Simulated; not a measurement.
# Na2Pb3: results and run times by method

Na2Pb3 has 5 atoms, and is taken here with a charge of +1 and with spin multiplicity 2. A run at the CCSD(T)/def2-SVP level (108 basis functions) took 82 s, on 4 threads of an Arm Neoverse V2, building on an earlier run. Every run below took under five minutes.

Neighbour distances: Pb–Pb 2.89 Å, Na–Pb 3.27 to 3.55 Å. Single points, run with an electronic-structure code. Settings: unrestricted; no search from other starts; core potential; started from an earlier run. Each one ran with 4 threads of an Arm Neoverse V2.

| Method | Basis | Energy (hartree) | Correlation energy (hartree) | Wall time | Notes |
| --- | --- | --- | --- | --- | --- |
| BLYP-D4 | def2-TZVP (214 functions) | −903.08825 | – | 9.5 s |  |
| PBE-D4 | def2-TZVP (214 functions) | −903.01860 | – | 7.5 s | also forces |
| r²SCAN-D4 | def2-TZVP (214 functions) | −903.35555 | – | 45 s |  |
| CAM-B3LYP-D4 | def2-TZVP (214 functions) | −903.00673 | – | 62 s |  |
| PBE0-D4 | def2-TZVP (214 functions) | −902.94463 | – | 15 s |  |
| r²SCAN0-D4 | def2-TZVP (214 functions) | −903.16328 | – | 64 s |  |
| MP2 | def2-TZVP (214 functions) | −900.65569 | −1.49830 | 23 s | 14 frozen orbitals |
| CCSD(T) | def2-SVP (108 functions) | −899.35558 | −0.32764 | 82 s | 14 frozen orbitals |

No ratio to PBE-D4/def2-TZVP is drawn for the higher levels, since the runs differ in settings. ⟨S²⟩ of the unrestricted determinant reaches 2.06, against 0.75 for a pure spin state. The T1 diagnostic reaches 0.052, so coupled cluster is less dependable here than usual.

The CCSD(T)/def2-SVP run was launched with `dft run in.yaml --threads 4 --pin off --events-out ev --progress --plain --max-ram 4787MiB`.

Each time is the wall time of a single run on a shared host, where other jobs can slow it. The times of the program are those of a development build of December 2026. Results belong to these settings; their convergence is not shown here.
